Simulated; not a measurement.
TiHO: results and run times by method

TiHO has 3 atoms, and is taken here with a charge of +1 and with spin multiplicity 1. A run at the CCSDT(Q)/def2-TZVPP level (109 basis functions) needed 4.6 s, on one NVIDIA H100 GPU and 2 threads of an AMD EPYC 7R13 (Zen 3). Every run below took under a minute.

Neighbour distances: Ti–O 1.61 Å, Ti–H 1.79 Å. Single points, run with an electronic-structure code.

Method    Basis                       Energy (hartree)  Correlation energy (hartree)  Wall time  Hardware                                            Notes
PBE       def2-TZVPP (109 functions)  −924.72572        –                             6.5 s      1 thread, AMD EPYC 7R13 (Zen 3)                     unrestricted
r²SCAN    def2-TZVPP (109 functions)  −924.94550        –                             6.5 s      1 thread, AMD EPYC 7R13 (Zen 3)                     unrestricted
HF        def2-TZVPP (109 functions)  −923.56701        –                             25 s       1 thread, AMD EPYC 7R13 (Zen 3)                     unrestricted
B3LYP     def2-TZVPP (109 functions)  −925.01929        –                             7.0 s      1 thread, AMD EPYC 7R13 (Zen 3)                     unrestricted
PBE0      def2-TZVPP (109 functions)  −924.71546        –                             7.0 s      1 thread, AMD EPYC 7R13 (Zen 3)                     unrestricted
ωB97M-V   def2-TZVPP (109 functions)  −924.91502        –                             25 s       1 thread, AMD EPYC 7R13 (Zen 3)                     unrestricted
B2PLYP    def2-TZVPP (109 functions)  −924.72721        –                             12 s       1 thread, AMD EPYC 7R13 (Zen 3)                     10 frozen orbitals; unrestricted
MP2       def2-SVP (50 functions)     −923.86865        −0.53664                      0.69 s     1 thread, Arm Neoverse N1                           6 frozen orbitals; unrestricted; no search from other starts
RPA@PBE   def2-TZVPP (109 functions)  −924.12977        −0.64170                      14 s       1 thread, AMD EPYC 7R13 (Zen 3)                     10 frozen orbitals; unrestricted
CCSD(T)   def2-TZVPP (109 functions)  −923.97776        −0.42730                      6.5 s      1 thread, AMD EPYC 7R13 (Zen 3)                     10 frozen orbitals
CCSD(T)   def2-QZVPP (180 functions)  −924.01641        −0.44701                      3.6 s      1 × NVIDIA H100 + 2 threads, AMD EPYC 7R13 (Zen 3)  10 frozen orbitals
CCSDT(Q)  def2-TZVPP (109 functions)  −923.97936        −0.42890                      4.6 s      1 × NVIDIA H100 + 2 threads, AMD EPYC 7R13 (Zen 3)  10 frozen orbitals

No ratio to PBE/def2-TZVPP is drawn for the higher levels, because of different hardware or settings or searches for a lower state. ⟨S²⟩ of the unrestricted determinant reaches 0.75, against 0.00 for a pure spin state. CCSDT(Q)/def2-TZVPP lies 1.60 millihartree below CCSD(T)/def2-TZVPP. The T1 diagnostic reaches 0.054, so coupled cluster is less dependable here than usual.

The CCSDT(Q)/def2-TZVPP run was launched with:
    dft run in.yaml --threads 2 --pin off --events-out ev --progress --plain --max-ram 16896MiB --backend cuda --devices 0, --max-vram 18GiB

Each time is the wall time of a single run on a shared host, where other jobs can slow it. Other jobs may have used the GPU too. The program was a development build of December 2026, and later builds may differ in speed. Unless noted, its times include a search for a lower state from other starts. The results hold for the settings shown, and need not be converged.
